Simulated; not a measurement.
# What HF and r²SCAN cost for C3FZn

C3FZn has 5 atoms, and is taken here with a charge of −1 and with spin multiplicity 1. A run at the r²SCAN-D4/def2-SVPD level (117 basis functions) finished in 2.1 s, on 2 threads of an Arm Neoverse V2. Every run below took under ten seconds.

Neighbour distances: Zn–C 2.12 Å, C–F 1.41 Å, C–C 1.36 to 1.58 Å. Single points, run with an electronic-structure code. Each run used 2 threads of an Arm Neoverse V2.
- r²SCAN-D4 (def2-SVPD, 117 functions; no search from other starts): 2.1 s; energy −1992.87796 hartree
- HF (STO-3G, 38 functions): 1.1 s; energy −1967.12435 hartree

No cost ratio is given, since the runs differ in settings.

The r²SCAN-D4/def2-SVPD run was launched with `dft run input.yaml --threads 2 --pin off --max-ram 4350MiB --events-out events.jsonl --progress --plain --runs-dir runs`.

Times are wall-clock times, each measured once on a host shared with other jobs, which makes it rough. The times of the program are those of a development build of December 2026. Unless noted, its times include a search for a lower state from other starts. The results hold for the settings shown, and need not be converged.
